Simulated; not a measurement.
How long does RPA@PBE take for Se6?

Se6 has 6 atoms, and is taken here with a charge of +1 and with spin multiplicity 2. A run at the RPA@PBE/def2-SVP level (192 basis functions) took 20 s, on 4 threads of an Arm Neoverse V1, building on an earlier run.

Neighbour distances: Se–Se 2.16 to 2.49 Å. Single points, run with an electronic-structure code. Settings: def2-SVP (192 functions); unrestricted; started from an earlier run. Each run used 4 threads of an Arm Neoverse V1.

Method     Energy (hartree)  Correlation energy (hartree)  Wall time  Notes
LDA        −14386.86520      –                             4.0 s      no search from other starts
PBE-D4     −14405.24319      –                             31 s
r²SCAN-D4  −14407.33219      –                             20 s       no search from other starts
BHLYP-D4   −14407.25349      –                             24 s       no search from other starts
PBE0-D4    −14405.65322      –                             24 s       no search from other starts
MP2        −14398.39307      −1.35634                      30 s       54 frozen orbitals; no search from other starts
RPA@PBE    −14398.91569      −2.02647                      20 s       54 frozen orbitals; no search from other starts

No ratio to PBE-D4 is drawn for the higher levels, since the runs differ in settings. ⟨S²⟩ of the unrestricted determinant reaches 1.76, against 0.75 for a pure spin state.

The RPA@PBE run was launched with:
    dft run in.yaml --threads 4 --pin off --events-out ev --progress --plain --max-ram 4787MiB

Times are wall-clock times, each measured once on a shared host, where other jobs can slow it. The program was a development build of December 2026, and later builds may differ in speed. Unless noted, its times include a search for a lower state from other starts. The results hold for the settings shown, and need not be converged.
